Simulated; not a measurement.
# The cost of calculations on CuPO4

The system is a crystal of composition CuPO4. A relaxation of cell and atoms at the r²SCAN+rVV10 level (6 atoms, 8×8×8 k mesh) finished in 3.7 min, on 2 threads of an Arm Neoverse V1. Every run below took under five minutes.

Starting cell: 6 atoms, space group I4/m, edges of 4.814 Å, angles of 121.8°, 121.8° and 86.8°, 12.76 Å³ per atom. Relaxation of cell and atoms, run with an electronic-structure code. Further output: fields on a grid. Settings: plane waves to 500 eV with PAW; an 8×8×8 k mesh; no spin polarisation. r²SCAN+rVV10 took 3.7 min on 2 threads of an Arm Neoverse V1. Result: relaxed volume 11.49 Å³/atom, gap 0.54 eV.

Starting cell: 6 atoms, space group I4, edges of 4.878 Å, angles of 98.9°, 98.9° and 133.7°, 12.86 Å³ per atom. Relaxation of cell and atoms, run with an electronic-structure code. Settings: plane waves to 420 eV with PAW; a 6×6×6 k mesh; no spin polarisation. PBEsol took 4.3 min on 2 threads of an Arm Neoverse V1. Result: relaxed volume 12.76 Å³/atom, gap 0.53 eV.

The r²SCAN+rVV10 run was launched with `dft run input.yaml --threads 2 --pin off --max-ram 2211MiB --backend cpu --events-out ev --progress --plain --runs-dir out`.

Each time is the wall time of a single run on a host shared with other jobs, which makes it rough. The times of the program are those of a development build of December 2026. Gaps are read on the k mesh, which can miss the band edges. The results hold for the settings shown, and need not be converged.
